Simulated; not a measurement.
# What r²SCAN and CCSD(T) cost for C4H3F3

C4H3F3 (SMILES C=C=CC(F)(F)F) has 10 atoms, and is taken here as neutral and with spin multiplicity 1. A run at the CCSD(T)/def2-SVP level (113 basis functions) needed 39 s, on 2 threads of an Arm Neoverse N1. Every run below took under a minute.

Neighbour distances: C–F 1.34 to 1.35 Å, C–C 1.31 to 1.50 Å, C–H 1.10 Å. Single points, run with an electronic-structure code. Each run used 2 threads of an Arm Neoverse N1.
- MP2 (def2-TZVPP, 259 functions; 7 frozen orbitals): 15 s; energy −453.03560 hartree, correlation energy −1.36132 hartree
- CCSD(T) (def2-SVP, 113 functions; 7 frozen orbitals): 39 s; energy −452.25623 hartree, correlation energy −1.12875 hartree

No cost ratio is given, since the runs differ in settings.

Another geometry was used too. Neighbour distances: C–F 1.34 to 1.35 Å, C–C 1.29 to 1.50 Å, C–H 1.08 Å. Single point, run with an electronic-structure code. Settings: def2-SVP (113 functions); no search from other starts. r²SCAN-D4 took 3.6 s on 2 threads of an Arm Neoverse N1. Result: energy −453.14169 hartree.

The CCSD(T)/def2-SVP run was launched with `dft run input.yaml --threads 2 --pin off --max-ram 4350MiB --events-out events.jsonl --progress --plain --runs-dir runs`.

Times are wall-clock times, each measured once on a shared host, where other jobs can slow it. The program was a development build of December 2026, and later builds may differ in speed. Unless noted, its times include a search for a lower state from other starts. The results hold for the settings shown, and need not be converged.
